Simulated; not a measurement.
# Timings for C2H7AlBBr: HF and r²SCAN

C2H7AlBBr has 12 atoms, and is taken here as neutral and with spin multiplicity 1. A run at the r²SCAN-D4/def2-SVP level (127 basis functions) finished in 5.1 s, on 2 threads of an AMD EPYC (Zen 3). Every run below took under ten seconds.

Neighbour distances include: Al–Br 2.51 Å, C–Br 2.02 Å, Al–C 2.01 to 2.02 Å, Al–B 2.40 Å. Single points, computed with an electronic-structure code. Each one ran with 2 threads of an AMD EPYC (Zen 3).
- r²SCAN-D4 (def2-SVP, 127 functions; no search from other starts): 5.1 s; energy −2921.26919 hartree, HOMO–LUMO gap 4.57 eV
- HF (STO-3G, 49 functions): 0.76 s; energy −2886.95035 hartree

No ratio is drawn from the two times, since the runs differ in settings.

The r²SCAN-D4/def2-SVP run was launched with `dft run input.yaml --threads 2 --pin off --max-ram 5220MiB --events-out events.jsonl --progress --plain --runs-dir runs`.

Each time is the wall time of a single run on a shared host, where other jobs can slow it. The times of the program are those of a development build of December 2026. Unless noted, its times include a search for a lower state from other starts. Results belong to these settings; their convergence is not shown here.
